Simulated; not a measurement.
# The cost of calculations on Si2HOClF

Si2HOClF (SMILES O=[Si](F)[SiH+]Cl) has 6 atoms, and is taken here with a charge of +1 and with spin multiplicity 1. A run at the r²SCAN-D4/def2-SVP level (87 basis functions) finished in 5.7 s, on 1 thread of an AMD EPYC (Zen 3).

Neighbour distances include: Si–Cl 1.94 Å, Si–Si 2.34 Å, Si–F 1.58 Å, Si–O 1.49 Å. Single points, computed with an electronic-structure code. Each run used 1 thread of an AMD EPYC (Zen 3).
- r²SCAN-D4 (def2-SVP, 87 functions; no search from other starts): 5.7 s; energy −1213.97516 hartree, HOMO–LUMO gap 1.86 eV
- HF (STO-3G, 38 functions): 0.87 s; energy −1198.00069 hartree

No ratio is drawn from the two times, since the runs differ in settings.

The r²SCAN-D4/def2-SVP run was launched with `dft run input.yaml --threads 1 --pin off --max-ram 2610MiB --events-out events.jsonl --progress --plain --runs-dir runs`.

Times are wall-clock times, each measured once on a host shared with other jobs, which makes it rough. The program was a development build of December 2026, and later builds may differ in speed. Unless noted, its times include a search for a lower state from other starts. The results hold for the settings shown, and need not be converged.
